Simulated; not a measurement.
Timings for Pb33S31: PBEsol and HSE06

The system is a supercell of composition Pb33S31 with a charge of +1 per cell. A run at the HSE06 level (64 atoms, 1×1×1 shifted k mesh) needed 64 s, on one NVIDIA GB200 GPU and 8 threads of an Arm Neoverse V2. Every run below took under five minutes.

Cell: 64 atoms, edges of 11.800 Å, angles of 90°, 25.67 Å³ per atom. Single point with forces, populations and analysis of states, computed with an electronic-structure code. Settings: plane waves to 420 eV with PAW; a 1×1×1 shifted k mesh; spin-polarised; symmetry off. HSE06 took 64 s on one NVIDIA GB200 GPU and 8 threads of an Arm Neoverse V2. Result: largest force 0.106 eV/Å.

At one k point in this cell, the results of HSE06 may be off.

Starting cell: 64 atoms, edges of 11.800 Å, angles of 90°, 25.67 Å³ per atom. Its atoms' positions may differ from those above. Relaxation of the atoms, computed with an electronic-structure code. Further output: populations. Settings: plane waves to 420 eV with PAW; a 1×1×1 shifted k mesh; spin-polarised; symmetry off. PBEsol took 11 s on one NVIDIA GB200 GPU and 8 threads of an Arm Neoverse V2. Result: gap 0.26 eV, net moment 1.00 μB.

The HSE06 run was launched with:
    dft run in.yaml --threads 8 --pin off --max-ram 118750MiB --runs-dir r --events-out ev --progress --plain --backend cuda --devices 0, --max-vram 170GiB

Times are wall-clock times, each measured once on a shared host, where other jobs can slow it. Other jobs may have used the GPU too. The times of the program are those of a development build of December 2026. With spin, its times can include a search for a lower state. Gaps lie between the cell's highest filled and lowest empty level on the k mesh. Results belong to these settings; their convergence is not shown here.
